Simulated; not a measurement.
# What PBE and HSE06 cost for Zr8CuO16

The system is a supercell of composition Zr8CuO16. A run at the HSE06 level (25 atoms, 1×1×1 shifted k mesh) finished in 30 s, on 8 threads of an Intel Xeon Platinum 8488C (Sapphire Rapids), building on an earlier run.

Cell: 25 atoms, edges of 7.358 Å, angles of 121°, 121° and 88.2°, 11.08 Å³ per atom. Single points with forces, run with an electronic-structure code. Settings: a 1×1×1 shifted k mesh; spin-polarised; total moment held. Each run used 8 threads of an Intel Xeon Platinum 8488C (Sapphire Rapids).
- PBE (plane waves to 550 eV with PAW (an earlier set)): 3.8 s; gap 0.39 eV, largest force 0.022 eV/Å, net moment 1.00 μB
- r²SCAN (plane waves to 500 eV with PAW (an earlier set)): 7.8 s; gap 0.67 eV, largest force 0.209 eV/Å, net moment 1.00 μB
- HSE06 (plane waves to 420 eV with PAW (an earlier set); started from an earlier run; also populations, field gradients and analysis of states): 30 s; gap 1.32 eV, largest force 0.211 eV/Å, net moment 1.00 μB

No ratio to PBE is drawn for r²SCAN or HSE06, since the runs differ in settings. At one k point in this cell, the results of HSE06 may be off.

The HSE06 run was launched with `dft run input.yaml --threads 8 --pin off --max-ram 18841MiB --backend cpu --events-out ev --progress --plain --runs-dir out`.

Each time is the wall time of a single run on a shared host, where other jobs can slow it. The times of the program are those of a development build of December 2026. With spin, its times can include a search for a lower state. Gaps lie between the cell's highest filled and lowest empty level on the k mesh. The 1×1×1 mesh is coarse, and a denser one would cost more. Results belong to these settings; their convergence is not shown here.
